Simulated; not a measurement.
# Timings for SnC126: PBE, HSE06 and more

The system is a supercell of composition SnC126 with a charge of +2 per cell. A run at the HSE06 level (127 atoms, 1×1×1 shifted k mesh) needed 46 s, on one NVIDIA H100 GPU and 5 threads of an AMD EPYC 7R13 (Zen 3), building on an earlier run.

Cell: 127 atoms, edges of 10.102 Å, angles of 60°, 5.74 Å³ per atom. Single points with forces, run with an electronic-structure code. Settings: no spin polarisation. Each run used one NVIDIA H100 GPU and 5 threads of an AMD EPYC 7R13 (Zen 3).

| Method | Basis | k mesh | Gap (eV) | Largest force (eV/Å) | Wall time | Notes |
| --- | --- | --- | --- | --- | --- | --- |
| PBE | PAW (an earlier set), 420 eV | 2×2×2 shifted | 0.73 | 0.450 | 26 s | started from an earlier run; also populations and analysis of states |
| r²SCAN | PAW (an earlier set), 500 eV | 2×2×2 shifted | 0.76 | 0.549 | 13 s |  |
| HSE06 | PAW (an earlier set), 420 eV | 1×1×1 shifted | – | 0.081 | 46 s | started from an earlier run; also populations and analysis of states |

No ratio to PBE is drawn for r²SCAN or HSE06, since the runs differ in settings. At one k point in this cell, the results of HSE06 may be off.

Times are wall-clock times, each measured once on a shared host, where other jobs can slow it. Other jobs may have used the GPU too. The program was a development build of December 2026, and later builds may differ in speed. Gaps lie between the cell's highest filled and lowest empty level on the k mesh. The 1×1×1 mesh is coarse, and a denser one would cost more. The results hold for the settings shown, and need not be converged.
